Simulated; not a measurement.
# InSiNH6: results and run times by method

InSiNH6 has 9 atoms, and is taken here as neutral and with spin multiplicity 1. A run at the CCSD(T)/def2-TZVPP level (207 basis functions) finished in 1.9 min, on 2 threads of an Arm Neoverse V1.

Neighbour distances: In–N 2.09 Å, Si–H 1.48 to 1.49 Å, N–H 1.01 Å. No bond of normal length joins InNH2 and SiH4, which come within 2.83 Å. Single points, run with an electronic-structure code. Settings: core potential. Hardware for each run: 2 threads of an Arm Neoverse V1.

| Method | Basis | Energy (hartree) | Correlation energy (hartree) | HOMO–LUMO gap (eV) | Dipole (D) | Wall time | Notes |
| --- | --- | --- | --- | --- | --- | --- | --- |
| LDA | def2-TZVPP (207 functions) | −536.03460 | – | 3.00 | – | 1.7 s |  |
| BLYP-D4 | def2-TZVPP (207 functions) | −537.97262 | – | 2.90 | – | 2.7 s |  |
| B97M-V | def2-TZVPP (207 functions) | −537.93964 | – | 3.17 | – | 13 s |  |
| r²SCAN-D4 | def2-TZVPP (207 functions) | −538.03085 | – | 3.43 | 1.15 | 6.5 s | also forces |
| HSE06-D4 | def2-TZVPP (207 functions) | −537.82102 | – | 4.07 | – | 4.6 s |  |
| PBE0-D4 | def2-TZVPP (207 functions) | −537.83284 | – | 4.82 | – | 4.7 s |  |
| r²SCAN0-D4 | def2-TZVPP (207 functions) | −537.98447 | – | 5.10 | – | 7.0 s |  |
| PBE-QIDH | def2-TZVPP (207 functions) | −537.52794 | – | – | – | 7.5 s | 10 frozen orbitals |
| MP2 | def2-QZVPP (389 functions) | −536.99354 | −0.85668 | – | – | 27 s | 10 frozen orbitals |
| RPA@PBE | def2-TZVPP (207 functions) | −537.12142 | −1.04693 | – | – | 8.5 s | 10 frozen orbitals |
| CCSD(T) | def2-TZVPP (207 functions) | −536.81741 | −0.69384 | – | – | 1.9 min | 10 frozen orbitals |

On like hardware and at like settings, PBE-QIDH/def2-TZVPP took about 4.4 times as long as LDA/def2-TZVPP, RPA@PBE/def2-TZVPP about 5.0 times and CCSD(T)/def2-TZVPP about 66 times. No ratio to LDA/def2-TZVPP is drawn for r²SCAN-D4/def2-TZVPP or MP2/def2-QZVPP, since the runs differ in settings.

The CCSD(T)/def2-TZVPP run was launched with `dft run in.yaml --threads 2 --pin off --events-out ev --progress --plain --max-ram 4352MiB`.

Times are wall-clock times, each measured once on a host shared with other jobs, which makes it rough. The times of the program are those of a development build of December 2026. Unless noted, its times include a search for a lower state from other starts. The results hold for the settings shown, and need not be converged.
